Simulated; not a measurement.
# CH4OSiTe at 2 levels of theory: results, times and hardware

CH4OSiTe (SMILES C[Si](O)=[Te]) has 8 atoms, and is taken here as neutral and with spin multiplicity 3, which need not be its ground state. A run at the PBE0/def2-TZVPD level (215 basis functions) needed 1.9 min, on 1 thread of an Intel Xeon 6975P-C (Granite Rapids). Every run below took under five minutes.

Neighbour distances include: Si–Te 2.31 Å, Si–O 1.67 Å, Si–C 1.88 Å, O–H 0.98 Å. Single point, computed with an electronic-structure code. Settings: def2-TZVPD (215 functions); unrestricted; core potential. PBE0 took 1.9 min on 1 thread of an Intel Xeon 6975P-C (Granite Rapids). Result: energy −673.04797 hartree.

Another geometry was used too. Neighbour distances include: Si–Te 2.33 Å, Si–O 1.62 Å, Si–C 1.89 Å, O–H 0.96 Å. Single point, computed with an electronic-structure code. Settings: def2-SVP (92 functions); unrestricted; no search from other starts; core potential. r²SCAN-D4 took 11 s on 1 thread of an Intel Xeon 6975P-C (Granite Rapids). Result: energy −673.04486 hartree.

The PBE0/def2-TZVPD run was launched with `dft run input.yaml --threads 1 --pin off --max-ram 2610MiB --events-out events.jsonl --progress --plain --runs-dir runs`.

Each time is the wall time of a single run on a host shared with other jobs, which makes it rough. The program was a development build of December 2026, and later builds may differ in speed. Unless noted, its times include a search for a lower state from other starts. Results belong to these settings; their convergence is not shown here.
